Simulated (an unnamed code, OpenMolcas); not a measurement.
# The cost of calculations on PH3Te

PH3Te (SMILES P[TeH]) has 5 atoms, and is taken here as neutral and with spin multiplicity 3, which need not be its ground state. A run at the CCSD(T)/ANO-R1 level (76 basis functions) took 29 s in OpenMolcas, on 1 thread of an Arm Neoverse V2.

Neighbour distances: P–Te 2.43 Å, Te–H 1.64 Å, P–H 1.39 Å. Single point, run with OpenMolcas 26.06. Settings: ANO-R1 (76 functions); restricted open-shell; DKH8. CCSD(T) (23 frozen orbitals) took 29 s on 1 thread of an Arm Neoverse V2. Result: energy −7134.26502 hartree.

Another geometry was used too. Neighbour distances: P–Te 2.46 Å, Te–H 1.66 Å, P–H 1.37 to 1.49 Å. The geometry need not be a minimum. Single point, run with the unnamed code. Settings: STO-3G (39 functions); unrestricted; LC-ωPBE. Result: energy −6887.52321 hartree.

The CCSD(T)/ANO-R1 run was launched with `pymolcas run.inp > run.log`.

Each time is the wall time of a single run on a shared host, where other jobs can slow it. Results belong to these settings; their convergence is not shown here.
